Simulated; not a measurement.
# LiZnHO2: results and run times by method

LiZnHO2 has 5 atoms, and is taken here as neutral and with spin multiplicity 1. A run at the CCSD(T)/def2-TZVPP level (159 basis functions) finished in 37 s, on 2 threads of an Arm Neoverse V2.

Neighbour distances: Zn–O 1.73 to 1.78 Å, Li–O 1.61 Å, O–H 0.96 Å. Single points, computed with an electronic-structure code. Settings: def2-TZVPP (159 functions). Each run used 2 threads of an Arm Neoverse V2.
- PBE-D4: 1.6 s; energy −1937.66531 hartree
- r²SCAN-D4: 3.3 s; energy −1938.01626 hartree
- B3LYP-D4: 2.3 s; energy −1938.16970 hartree
- PBE0-D4: 2.2 s; energy −1937.67475 hartree, HOMO–LUMO gap 5.24 eV
- ωB97M-V: 8.0 s; energy −1937.95996 hartree
- CCSD(T) (11 frozen orbitals): 37 s; energy −1936.71271 hartree, correlation energy −1.03207 hartree

With matching settings and hardware, r²SCAN-D4 took about 2.0 times as long as PBE-D4, ωB97M-V about 5.0 times and CCSD(T) about 23 times.

The CCSD(T) run was launched with `dft run in.yaml --threads 2 --pin off --events-out ev --progress --plain --max-ram 4352MiB`.

Times are wall-clock times, each measured once on a host shared with other jobs, which makes it rough. The program was a development build of December 2026, and later builds may differ in speed. Unless noted, its times include a search for a lower state from other starts. Results belong to these settings; their convergence is not shown here.
